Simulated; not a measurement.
# GeSiH4F: results and run times by method

GeSiH4F (SMILES [F][GeH][SiH3]) has 7 atoms, and is taken here as neutral and with spin multiplicity 2. A run at the CCSD(T)/def2-SVP level (84 basis functions) finished in 11 s, on 1 thread of an Intel Xeon 6975P-C (Granite Rapids). Every run below took under a minute.

Neighbour distances: Ge–Si 2.40 Å, Ge–F 1.76 Å, Ge–H 1.56 Å, Si–H 1.49 to 1.50 Å. Single points, computed with an electronic-structure code. Settings: unrestricted. Hardware for each run: 1 thread of an Intel Xeon 6975P-C (Granite Rapids).
- MP2 (def2-TZVPP, 177 functions; 15 frozen orbitals): 4.5 s; energy −2466.73999 hartree, correlation energy −0.61147 hartree
- CCSD(T) (def2-SVP, 84 functions; 15 frozen orbitals): 11 s; energy −2466.16836 hartree, correlation energy −0.54024 hartree

No ratio is drawn from the two times, since the runs differ in settings.

Another geometry was used too. Neighbour distances: Ge–Si 2.49 Å, Ge–F 1.82 Å, Ge–H 1.63 Å, Si–H 1.46 Å. Single point, run with an electronic-structure code. Settings: def2-SVP (84 functions); unrestricted; no search from other starts. r²SCAN-D4 took 2.0 s on 1 thread of an Intel Xeon 6975P-C (Granite Rapids). Result: energy −2468.21120 hartree.

The CCSD(T)/def2-SVP run was launched with `dft run input.yaml --threads 1 --pin off --max-ram 2610MiB --events-out events.jsonl --progress --plain --runs-dir runs`.

Each time is the wall time of a single run on a host shared with other jobs, which makes it rough. The times of the program are those of a development build of December 2026. Unless noted, its times include a search for a lower state from other starts. Results belong to these settings; their convergence is not shown here.
